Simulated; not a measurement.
# How long does r²SCAN take for Pt36NH3?

The system is a slab of composition Pt36NH3. A run at the r²SCAN level (40 atoms, 4×4×1 k mesh) needed 24 s, on 8 threads of an AMD EPYC 9R45 (Zen 5).

Cell: 40 atoms, edges of 8.324, 8.324 and 23.797 Å, angles of 90°, 90° and 60°. Single points with forces, computed with an electronic-structure code. Settings: a 4×4×1 k mesh; no spin polarisation. Hardware for each run: 8 threads of an AMD EPYC 9R45 (Zen 5).
- PBE-D3(BJ) (plane waves to 420 eV with PAW): 13 s; no gap, largest force 0.534 eV/Å
- RPBE (plane waves to 420 eV with PAW): 12 s; no gap, largest force 0.616 eV/Å
- r²SCAN (plane waves to 500 eV with PAW): 24 s; no gap, largest force 0.448 eV/Å

No ratio to PBE-D3(BJ) is drawn for r²SCAN, since the runs differ in settings.

The r²SCAN run was launched with `dft run input.yaml --threads 8 --pin off --max-ram 22528MiB --backend cpu --events-out ev --progress --plain --runs-dir out`.

Times are wall-clock times, each measured once on a host shared with other jobs, which makes it rough. The times of the program are those of a development build of December 2026. Results belong to these settings; their convergence is not shown here.
